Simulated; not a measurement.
# How long does PBE0 take for C2BN?

C2BN (SMILES B#CC#N) has 4 atoms, and is taken here as neutral and with spin multiplicity 1. A run at the PBE0/def2-TZVPD level (148 basis functions) finished in 5.4 s, on 2 threads of an Arm Neoverse V1. Every run below took under ten seconds.

Neighbour distances: C–N 1.15 Å, C–C 1.35 Å, B–C 1.31 Å. Single points, run with an electronic-structure code. Each run used 2 threads of an Arm Neoverse V1.
- r²SCAN-D4 (def2-SVP, 56 functions; no search from other starts): 0.99 s; energy −155.32636 hartree
- HF (STO-3G, 20 functions): 0.14 s; energy −152.57043 hartree

No cost ratio is given, since the runs differ in settings.

Another geometry was used too. Neighbour distances: C–N 1.17 Å, C–C 1.34 Å, B–C 1.36 Å. Single point, run with an electronic-structure code. Settings: def2-TZVPD (148 functions). PBE0 took 5.4 s on 2 threads of an Arm Neoverse V1. Result: energy −155.39375 hartree.

The PBE0/def2-TZVPD run was launched with `dft run input.yaml --threads 2 --pin off --max-ram 4350MiB --events-out events.jsonl --progress --plain --runs-dir runs`.

Each time is the wall time of a single run on a host shared with other jobs, which makes it rough. The program was a development build of December 2026, and later builds may differ in speed. Unless noted, its times include a search for a lower state from other starts. Results belong to these settings; their convergence is not shown here.
